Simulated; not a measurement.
# What PBE and r²SCAN cost for SiSbH3ClF

SiSbH3ClF (SMILES [F][Sb]([SiH3])[Cl]) has 7 atoms, and is taken here as neutral and with spin multiplicity 3, which need not be its ground state. A run at the r²SCAN-D4/def2-SVP level (91 basis functions) finished in 1.9 s, on 2 threads of an Intel Xeon 6975P-C (Granite Rapids). Every run below took under ten seconds.

Neighbour distances: Sb–Cl 2.35 Å, Si–Sb 2.61 Å, Sb–F 1.92 Å, Si–H 1.48 to 1.49 Å. Single point with forces, run with an electronic-structure code. Settings: def2-mTZVPP (129 functions); restricted open-shell; core potential. PBE-D3(BJ) took 6.5 s on 4 threads of an AMD EPYC 7B13 (Zen 3). Result: energy −1091.15516 hartree, dipole 2.86 D.

Another geometry was used too. Neighbour distances: Sb–Cl 2.36 Å, Si–Sb 2.60 Å, Sb–F 2.04 Å, Si–H 1.46 Å. Single point, run with an electronic-structure code. Settings: def2-SVP (91 functions); unrestricted; no search from other starts; core potential. r²SCAN-D4 took 1.9 s on 2 threads of an Intel Xeon 6975P-C (Granite Rapids). Result: energy −1091.19894 hartree.

The r²SCAN-D4/def2-SVP run was launched with `dft run input.yaml --threads 2 --pin off --max-ram 5220MiB --events-out events.jsonl --progress --plain --runs-dir runs`.

Times are wall-clock times, each measured once on a shared host, where other jobs can slow it. The program was a development build of December 2026, and later builds may differ in speed. Unless noted, its times include a search for a lower state from other starts. Results belong to these settings; their convergence is not shown here.
